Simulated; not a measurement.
# Timings for C2H9Si2: HF and r²SCAN

C2H9Si2 (SMILES C[C]([SiH3])[SiH3]) has 13 atoms, and is taken here as neutral and with spin multiplicity 2. A run at the r²SCAN-D4/def2-SVP level (109 basis functions) took 6.3 s, on 2 threads of an Arm Neoverse N1. Every run below took under ten seconds.

Neighbour distances: Si–C 1.87 Å, C–C 1.49 Å, Si–H 1.47 Å, C–H 1.09 Å. Single points, run with an electronic-structure code. Settings: unrestricted. Hardware for each run: 2 threads of an Arm Neoverse N1.

| Method | Basis | Energy (hartree) | Wall time | Notes |
| --- | --- | --- | --- | --- |
| r²SCAN-D4 | def2-SVP (109 functions) | −660.20026 | 6.3 s | no search from other starts |
| HF | STO-3G (37 functions) | −651.22928 | 0.32 s |  |

No ratio is drawn from the two times, since the runs differ in settings.

The r²SCAN-D4/def2-SVP run was launched with `dft run input.yaml --threads 2 --pin off --max-ram 4350MiB --events-out events.jsonl --progress --plain --runs-dir runs`.

Each time is the wall time of a single run on a host shared with other jobs, which makes it rough. The times of the program are those of a development build of December 2026. Unless noted, its times include a search for a lower state from other starts. The results hold for the settings shown, and need not be converged.
